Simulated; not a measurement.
# C5H5F2N at 3 levels of theory: results, times and hardware

C5H5F2N (SMILES Cc1[nH]c(F)cc1F) has 13 atoms, and is taken here as neutral and with spin multiplicity 1. A run at the CCSD(T)/def2-SVP level (137 basis functions) finished in 32 s, on 4 threads of an Arm Neoverse V1. Every run below took under a minute.

Neighbour distances include: C–F 1.33 to 1.34 Å, C–N 1.37 to 1.40 Å, C–C 1.38 to 1.49 Å, N–H 1.02 Å. Single points, run with an electronic-structure code. Hardware for each run: 4 threads of an Arm Neoverse V1.

| Method | Basis | Energy (hartree) | Correlation energy (hartree) | Wall time | Notes |
| --- | --- | --- | --- | --- | --- |
| MP2 | def2-TZVPP (318 functions) | −447.21399 | −1.49695 | 8.1 s | 8 frozen orbitals |
| CCSD(T) | def2-SVP (137 functions) | −446.46560 | −1.26905 | 32 s | 8 frozen orbitals |

No ratio is drawn from the two times, since the runs differ in settings.

Another geometry was used too. Neighbour distances include: C–F 1.34 Å, C–N 1.36 to 1.37 Å, C–C 1.36 to 1.49 Å, N–H 1.01 Å. Single point, computed with an electronic-structure code. Settings: def2-SVP (137 functions); no search from other starts. r²SCAN-D4 took 1.9 s on 4 threads of an Arm Neoverse V1. Result: energy −447.39313 hartree.

The CCSD(T)/def2-SVP run was launched with `dft run input.yaml --threads 4 --pin off --max-ram 7830MiB --events-out events.jsonl --progress --plain --runs-dir runs`.

Each time is the wall time of a single run on a host shared with other jobs, which makes it rough. The program was a development build of December 2026, and later builds may differ in speed. Unless noted, its times include a search for a lower state from other starts. Results belong to these settings; their convergence is not shown here.
